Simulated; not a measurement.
# Timings for BNH4SF2: PBE, CCSD(T) and more

BNH4SF2 has 9 atoms, and is taken here as neutral and with spin multiplicity 1. A run at the CCSD(T)/def2-TZVPP level (222 basis functions) needed 76 s, on 4 threads of an Arm Neoverse V2. Every run below took under five minutes.

Neighbour distances include: B–S 2.27 Å, B–F 1.34 Å, B–N 1.53 Å, S–H 1.34 to 1.57 Å. The geometry comes from a search for a transition state. Single points, computed with an electronic-structure code. Each run used 4 threads of an Arm Neoverse V2.

| Method | Basis | Energy (hartree) | Correlation energy (hartree) | HOMO–LUMO gap (eV) | Wall time | Notes |
| --- | --- | --- | --- | --- | --- | --- |
| BLYP-D4 | def2-TZVPP (222 functions) | −680.12018 | – | – | 1.2 s |  |
| PBE-D4 | def2-TZVPP (222 functions) | −679.69809 | – | – | 1.2 s |  |
| B97M-V | def2-TZVPP (222 functions) | −679.98355 | – | – | 4.9 s |  |
| r²SCAN-D4 | def2-TZVPP (222 functions) | −680.00761 | – | – | 2.5 s |  |
| HF | STO-3G (33 functions) | −669.76248 | – | – | 0.10 s |  |
| B3LYP-D4 | def2-TZVPP (222 functions) | −680.19135 | – | – | 1.4 s |  |
| PBE0-D4 | def2-TZVPP (222 functions) | −679.73541 | – | 8.15 | 1.8 s |  |
| ωB97M-V | def2-TZVPP (222 functions) | −680.04966 | – | – | 5.5 s |  |
| PBE-QIDH | def2-TZVPP (222 functions) | −679.61098 | – | – | 3.2 s | 9 frozen orbitals |
| MP2 | def2-QZVPP (418 functions) | −679.25975 | −1.11408 | – | 12 s | 9 frozen orbitals |
| RPA@PBE | def2-TZVPP (222 functions) | −679.65957 | −1.59947 | – | 2.9 s | 9 frozen orbitals |
| CCSD(T) | def2-TZVPP (222 functions) | −679.21290 | −1.09085 | – | 76 s | 9 frozen orbitals |

On like hardware and at like settings, PBE-QIDH/def2-TZVPP took about 2.7 times as long as PBE-D4/def2-TZVPP, RPA@PBE/def2-TZVPP about 2.4 times and CCSD(T)/def2-TZVPP about 63 times. No ratio to PBE-D4/def2-TZVPP is drawn for MP2/def2-QZVPP, since the runs differ in settings.

The CCSD(T)/def2-TZVPP run was launched with `dft run in.yaml --threads 4 --pin off --events-out ev --progress --plain --max-ram 9574MiB`.

Times are wall-clock times, each measured once on a shared host, where other jobs can slow it. The program was a development build of December 2026, and later builds may differ in speed. Unless noted, its times include a search for a lower state from other starts. Results belong to these settings; their convergence is not shown here.
